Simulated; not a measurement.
# Timings for C4H5NOSe: r²SCAN, CCSD(T) and more

C4H5NOSe (SMILES Nc1cc[se]c1O) has 12 atoms, and is taken here as neutral and with spin multiplicity 1. A run at the CCSD(T)/def2-SVP level (141 basis functions) took 99 s, on 2 threads of an Intel Xeon at 2.5 GHz (Skylake/Cascade Lake).

Neighbour distances include: C–Se 1.87 to 1.90 Å, C–O 1.37 Å, C–N 1.40 Å, C–C 1.36 to 1.44 Å. Single points, computed with an electronic-structure code. Each one ran with 2 threads of an Intel Xeon at 2.5 GHz (Skylake/Cascade Lake).
- MP2 (def2-TZVPP, 304 functions; 15 frozen orbitals): 43 s; energy −2684.96231 hartree, correlation energy −1.35735 hartree
- CCSD(T) (def2-SVP, 141 functions; 15 frozen orbitals): 99 s; energy −2684.16224 hartree, correlation energy −1.18519 hartree

No cost ratio is given, since the runs differ in settings.

Another geometry was used too. Neighbour distances include: C–Se 1.86 to 1.88 Å, C–O 1.37 Å, C–N 1.39 Å, C–C 1.35 to 1.43 Å. Single point, computed with an electronic-structure code. Settings: def2-SVP (141 functions); no search from other starts. r²SCAN-D4 took 6.0 s on 2 threads of an Intel Xeon at 2.5 GHz (Skylake/Cascade Lake). Result: energy −2686.26621 hartree, HOMO–LUMO gap 3.54 eV.

The CCSD(T)/def2-SVP run was launched with `dft run input.yaml --threads 2 --pin off --max-ram 5220MiB --events-out events.jsonl --progress --plain --runs-dir runs`.

Times are wall-clock times, each measured once on a shared host, where other jobs can slow it. The times of the program are those of a development build of December 2026. Unless noted, its times include a search for a lower state from other starts. The results hold for the settings shown, and need not be converged.
